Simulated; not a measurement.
# C32ClCrF16N8 at 7 levels of theory: results, times and hardware

C32ClCrF16N8 has 58 atoms, and is taken here as neutral and with spin multiplicity 4, which need not be its ground state. A run at the PBE0-D4/def2-SVP level (833 basis functions) needed 31 s, on one NVIDIA H100 GPU and 4 threads of an AMD EPYC 7R13 (Zen 3), building on an earlier run. Every run below took under a minute.

Neighbour distances include: Cr–Cl 2.19 Å, Cr–N 1.98 Å, C–F 1.33 Å, C–N 1.32 to 1.38 Å. Single points, run with an electronic-structure code. Settings: unrestricted; no search from other starts; density fitting. Each one ran with one NVIDIA H100 GPU and 4 threads of an AMD EPYC 7R13 (Zen 3).

| Method | Basis | Energy (hartree) | Dipole (D) | Wall time | Notes |
| --- | --- | --- | --- | --- | --- |
| PBE-D4 | def2-SVP (833 functions) | −4753.38777 | – | 13 s | started from an earlier run |
| B97M-V | def2-SVP (833 functions) | −4756.01111 | – | 23 s | started from an earlier run |
| r²SCAN-D4 | def2-SVP (833 functions) | −4755.47110 | 2.49 | 20 s | started from an earlier run; also forces |
| HF | 6-31G (544 functions) | −4739.95670 | – | 25 s |  |
| B3LYP-D4 | 6-31G (544 functions) | −4758.86345 | – | 17 s |  |
| PBE0-D4 | def2-SVP (833 functions) | −4753.37623 | 2.57 | 31 s | started from an earlier run; also forces |
| r²SCAN0-D4 | def2-SVP (833 functions) | −4754.93326 | – | 41 s | started from an earlier run |

No ratio to PBE-D4/def2-SVP is drawn for the higher levels, because of different settings or a start from an earlier run. ⟨S²⟩ of the unrestricted determinant reaches 8.06, against 3.75 for a pure spin state.

The PBE0-D4/def2-SVP run was launched with `dft run in.yaml --threads 4 --pin off --events-out ev --progress --plain --max-ram 41984MiB --backend cuda --devices 0, --max-vram 37GiB`.

Times are wall-clock times, each measured once on a shared host, where other jobs can slow it. Other jobs may have used the GPU too. The times of the program are those of a development build of December 2026. Results belong to these settings; their convergence is not shown here.
